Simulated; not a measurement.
# Timings for Rb2Br: PBE, CCSD(T) and more

Rb2Br has 3 atoms, and is taken here with a charge of −1 and with spin multiplicity 1. A run at the CCSD(T)/def2-TZVPD level (123 basis functions) finished in 22 s, on 4 threads of an Arm Neoverse V2, building on an earlier run.

Neighbour distances: Rb–Rb 4.40 Å, Rb–Br 3.20 Å. Single points, computed with an electronic-structure code. Settings: def2-TZVPD (123 functions); core potential. Each run used 4 threads of an Arm Neoverse V2.
- PBE-D4 (no search from other starts; started from an earlier run): 1.9 s; energy −2622.08105 hartree, HOMO–LUMO gap 0.36 eV
- r²SCAN-D4 (no search from other starts; started from an earlier run): 4.6 s; energy −2622.47894 hartree, HOMO–LUMO gap 0.38 eV
- PBE0-D4: 6.0 s; energy −2622.16793 hartree, HOMO–LUMO gap 0.88 eV
- CCSD(T) (9 frozen orbitals; no search from other starts; started from an earlier run): 22 s; energy −2620.61262 hartree, correlation energy −0.48165 hartree

No ratio to PBE-D4 is drawn for r²SCAN-D4, PBE0-D4 or CCSD(T), because of different settings or a start from an earlier run. The highest filled level lies above zero in at least one run, where the extra charge is then held only by the finite basis.

The CCSD(T) run was launched with `dft run in.yaml --threads 4 --pin off --events-out ev --progress --plain --max-ram 3916MiB`.

Times are wall-clock times, each measured once on a shared host, where other jobs can slow it. The program was a development build of December 2026, and later builds may differ in speed. Unless noted, its times include a search for a lower state from other starts. Results belong to these settings; their convergence is not shown here.
